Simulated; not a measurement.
# How long does PBE0 take for B4P3?

B4P3 has 7 atoms, and is taken here with a charge of +1 and with spin multiplicity 1. A run at the PBE0-D4/def2-TZVP level (235 basis functions) finished in 1.7 s, on 4 threads of an AMD EPYC 9R45 (Zen 5). Every run below took under a minute.

Neighbour distances: B–P 1.76 to 1.92 Å, B–B 1.60 to 1.84 Å. Single points, run with an electronic-structure code. Settings: def2-TZVP (235 functions); no search from other starts. Each one ran with 4 threads of an AMD EPYC 9R45 (Zen 5).

| Method | Energy (hartree) | HOMO–LUMO gap (eV) | Wall time | Notes |
| --- | --- | --- | --- | --- |
| PBE-D4 | −1122.55095 | – | 1.2 s | started from an earlier run |
| CAM-B3LYP-D4 | −1123.07314 | 3.51 | 2.8 s | started from an earlier run |
| PBE0-D4 | −1122.63470 | 1.54 | 1.7 s |  |

No ratio to PBE-D4 is drawn for CAM-B3LYP-D4 or PBE0-D4, because of different settings or a start from an earlier run.

The starting geometry is the same as above. Geometry optimisation, run with an electronic-structure code. Settings: def2-SVP (110 functions); no search from other starts. r²SCAN-D4 took 13 s on 4 threads of an AMD EPYC 9R45 (Zen 5). Result: energy −1122.58412 hartree, HOMO–LUMO gap 1.75 eV.

The PBE0-D4/def2-TZVP run was launched with `dft run in.yaml --threads 4 --pin off --events-out ev --progress --plain --max-ram 4787MiB`.

Times are wall-clock times, each measured once on a shared host, where other jobs can slow it. The program was a development build of December 2026, and later builds may differ in speed. The results hold for the settings shown, and need not be converged.
